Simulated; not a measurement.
# Si53O: results and run times by method

The system is a supercell of composition Si53O with a charge of +2 per cell. A run at the HSE06 level (54 atoms, 1×1×1 shifted k mesh) finished in 27 s, on 8 threads of an AMD EPYC 9R45 (Zen 5), building on an earlier run. Every run below took under a minute.

Cell: 54 atoms, edges of 11.603 Å, angles of 60°, 20.46 Å³ per atom. Single points with forces, run with an electronic-structure code. Settings: no spin polarisation. Hardware for each run: 8 threads of an AMD EPYC 9R45 (Zen 5).
- PBE (plane waves to 420 eV with PAW (an earlier set); 2×2×2 shifted mesh; started from an earlier run; also populations and analysis of states): 3.8 s; gap 0.09 eV, largest force 0.028 eV/Å
- r²SCAN (plane waves to 500 eV with PAW (an earlier set); 2×2×2 shifted mesh): 14 s; gap 0.12 eV, largest force 0.268 eV/Å
- HSE06 (plane waves to 420 eV with PAW (an earlier set); 1×1×1 shifted mesh; started from an earlier run; also populations and analysis of states): 27 s; gap 0.44 eV, largest force 0.577 eV/Å

No ratio to PBE is drawn for r²SCAN or HSE06, since the runs differ in settings. At one k point in this cell, the results of HSE06 may be off.

The HSE06 run was launched with `dft run input.yaml --threads 8 --pin off --max-ram 18841MiB --backend cpu --events-out ev --progress --plain --runs-dir out`.

Times are wall-clock times, each measured once on a shared host, where other jobs can slow it. The times of the program are those of a development build of December 2026. Gaps lie between the cell's highest filled and lowest empty level on the k mesh. Results belong to these settings; their convergence is not shown here.
